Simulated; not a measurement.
# The cost of calculations on CH7BN

CH7BN has 10 atoms, and is taken here with a charge of +1 and with spin multiplicity 1. A run at the CCSD(T)/def2-TZVPP level (191 basis functions) needed 27 s, on 2 threads of an Arm Neoverse V2.

Neighbour distances include: C–N 1.50 Å, B–N 1.53 Å, N–H 1.03 Å, C–H 1.09 Å. Single points, run with an electronic-structure code. Settings: def2-TZVPP (191 functions). Each one ran with 2 threads of an Arm Neoverse V2.

| Method | Energy (hartree) | Correlation energy (hartree) | HOMO–LUMO gap (eV) | Wall time | Notes |
| --- | --- | --- | --- | --- | --- |
| PBE-D4 | −121.51857 | – | – | 1.4 s |  |
| r²SCAN-D4 | −121.61648 | – | – | 2.6 s |  |
| B3LYP-D4 | −121.71616 | – | – | 1.9 s |  |
| PBE0-D4 | −121.54412 | – | 8.26 | 1.6 s |  |
| ωB97M-V | −121.62318 | – | – | 6.0 s |  |
| CCSD(T) | −121.43132 | −0.54081 | – | 27 s | 3 frozen orbitals |

With matching settings and hardware, r²SCAN-D4 took about 1.9 times as long as PBE-D4, ωB97M-V about 4.3 times and CCSD(T) about 19 times.

The CCSD(T) run was launched with `dft run in.yaml --threads 2 --pin off --events-out ev --progress --plain --max-ram 4352MiB`.

Each time is the wall time of a single run on a shared host, where other jobs can slow it. The times of the program are those of a development build of December 2026. Unless noted, its times include a search for a lower state from other starts. Results belong to these settings; their convergence is not shown here.
